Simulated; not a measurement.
# How long does B3LYP take for YbH2?

The system is a crystal of composition YbH2. A run at the B3LYP level (3 atoms, 6×6×6 k mesh) finished in 15 s, on 4 threads of an Arm Neoverse V1.

Cell: 3 atoms, space group Fm-3m, edges of 3.714 Å, angles of 60°, 12.08 Å³ per atom. Single points with forces and stress, run with an electronic-structure code. Settings: no spin polarisation.

| Method | Basis | k mesh | Gap (eV) | Pressure (GPa) | Wall time | Hardware | Notes |
| --- | --- | --- | --- | --- | --- | --- | --- |
| BLYP-D3(BJ) | PAW, 420 eV | 8×8×8 | none | −2.9 | 1.1 s | 4 threads, Intel Xeon Platinum 8175M (Skylake) |  |
| PBE | PAW, 420 eV | 8×8×8 | none | −0.1 | 1.0 s | 4 threads, Intel Xeon Platinum 8175M (Skylake) |  |
| r²SCAN-D4 | PAW, 500 eV | 8×8×8 | none | −2.0 | 2.4 s | 4 threads, Intel Xeon Platinum 8175M (Skylake) |  |
| B3LYP | PAW, 420 eV | 6×6×6 | none | 6.4 | 15 s | 4 threads, Arm Neoverse V1 | also DOS and populations |

No ratio to PBE is drawn for r²SCAN-D4 or B3LYP, since the runs differ in hardware or settings.

The B3LYP run was launched with `dft run input.yaml --threads 4 --pin off --max-ram 6144MiB --backend cpu --events-out ev --progress --plain --runs-dir out`.

Each time is the wall time of a single run on a shared host, where other jobs can slow it. The times of the program are those of a development build of December 2026. The results hold for the settings shown, and need not be converged.
